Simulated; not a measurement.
# The cost of calculations on CH6AlFGe

CH6AlFGe (SMILES [F][AlH][CH2][GeH3]) has 10 atoms, and is taken here as neutral and with spin multiplicity 3, which need not be its ground state. A run at the ωB97X/pcseg-2 level (221 basis functions) took 46 s, on 4 threads of an Arm Neoverse V1. Every run below took under a minute.

Neighbour distances include: Ge–C 1.96 Å, Al–F 1.65 Å, Al–C 1.93 Å, Ge–H 1.54 Å. Single point with forces, run with an electronic-structure code. Settings: pcseg-2 (221 functions); unrestricted. ωB97X took 46 s on 4 threads of an Arm Neoverse V1. Result: energy −2460.96660 hartree, dipole 4.97 D.

Another geometry was used too. Neighbour distances include: Ge–C 1.85 Å, Al–F 1.65 Å, Al–C 2.10 Å, Ge–H 1.40 to 1.71 Å. The geometry need not be a minimum. Single point, run with an electronic-structure code. Settings: pcseg-2 (221 functions); unrestricted. r²SCAN took 19 s on 4 threads of an Arm Neoverse V1. Result: energy −2460.85879 hartree.

The ωB97X run was launched with `dft run in.yaml --threads 4 --pin off --events-out ev --progress --plain --max-ram 10444MiB`.

Each time is the wall time of a single run on a shared host, where other jobs can slow it. The program was a development build of December 2026, and later builds may differ in speed. Unless noted, its times include a search for a lower state from other starts. Results belong to these settings; their convergence is not shown here.
